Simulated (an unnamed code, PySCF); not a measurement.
# C3H9AlClN: results and run times by method

C3H9AlClN (SMILES [NH3+][AlH-]([Cl])[CH]1CC1) has 15 atoms, and is taken here as neutral and with spin multiplicity 1.

Neighbour distances include: Al–Cl 2.04 Å, Al–N 2.10 Å, Al–C 1.99 Å, C–C 1.48 to 1.52 Å. Single points, computed with the unnamed code. Each one ran with 4 threads of an AMD EPYC 9R45 (Zen 5).

| Method | Basis | Energy (hartree) | Wall time | Notes |
| --- | --- | --- | --- | --- |
| r²SCAN-D4 | def2-SVP (137 functions) | −876.68304 | 0.58 s | no search from other starts |
| HF | STO-3G (47 functions) | −864.89528 | 0.10 s |  |

No ratio is drawn from the two times, since the runs differ in settings.

Neighbour distances include: Al–Cl 2.04 Å, Al–N 2.10 Å, Al–C 1.99 Å, C–C 1.48 to 1.52 Å. NMR calculation with field gradients, run with PySCF 2.14.0 (with in-house routines). Settings: pcSseg-1 (161 functions); density fitting; PBE0. Result: mean C shielding 190.7 ppm, mean H shielding 30.70 ppm, HOMO–LUMO gap 7.13 eV.

The r²SCAN-D4/def2-SVP run was launched with `dft run input.yaml --threads 4 --pin off --max-ram 7830MiB --events-out events.jsonl --progress --plain --runs-dir runs`.

Times are wall-clock times, each measured once on a host shared with other jobs, which makes it rough. The unnamed code was a development build of December 2026, and later builds may differ in speed. Unless noted, its times include a search for a lower state from other starts. Results belong to these settings; their convergence is not shown here.
